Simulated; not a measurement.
# The cost of calculations on Ag2Br2

Ag2Br2 has 4 atoms, and is taken here as neutral and with spin multiplicity 1. A run at the CCSD(T)/def2-SVP level (126 basis functions) took 36 s, on 4 threads of an Arm Neoverse V2, building on an earlier run. Every run below took under a minute.

Neighbour distances: Ag–Ag 2.75 Å, Ag–Br 2.62 Å. Single points, computed with an electronic-structure code. Settings: no search from other starts; core potential; started from an earlier run. Each run used 4 threads of an Arm Neoverse V2.

| Method | Basis | Energy (hartree) | Correlation energy (hartree) | HOMO–LUMO gap (eV) | Wall time | Notes |
| --- | --- | --- | --- | --- | --- | --- |
| LDA | def2-TZVP (176 functions) | −5434.81467 | – | 2.84 | 1.2 s |  |
| PBE-D4 | def2-TZVP (176 functions) | −5441.69261 | – | 2.90 | 2.8 s | also forces |
| r²SCAN-D4 | def2-TZVP (176 functions) | −5442.51081 | – | 3.34 | 5.5 s |  |
| B3LYP-D4 | def2-TZVP (176 functions) | −5442.60638 | – | 4.38 | 4.1 s |  |
| HSE06-D4 | def2-TZVP (176 functions) | −5441.84558 | – | 4.20 | 4.1 s |  |
| PBE0-D4 | def2-TZVP (176 functions) | −5441.83857 | – | 4.94 | 4.1 s |  |
| B2PLYP | def2-TZVP (176 functions) | −5441.38038 | – | – | 6.5 s | 18 frozen orbitals |
| MP2 | def2-TZVP (176 functions) | −5438.72793 | −1.50159 | – | 2.9 s | 18 frozen orbitals |
| RPA@PBE | def2-TZVP (176 functions) | −5439.18611 | −2.04351 | – | 5.5 s | 18 frozen orbitals |
| CCSD(T) | def2-SVP (126 functions) | −5437.67190 | −1.14060 | – | 36 s | 18 frozen orbitals |

No ratio to PBE-D4/def2-TZVP is drawn for the higher levels, since the runs differ in settings.

The CCSD(T)/def2-SVP run was launched with `dft run in.yaml --threads 4 --pin off --events-out ev --progress --plain --max-ram 3916MiB`.

Times are wall-clock times, each measured once on a shared host, where other jobs can slow it. The program was a development build of December 2026, and later builds may differ in speed. The results hold for the settings shown, and need not be converged.
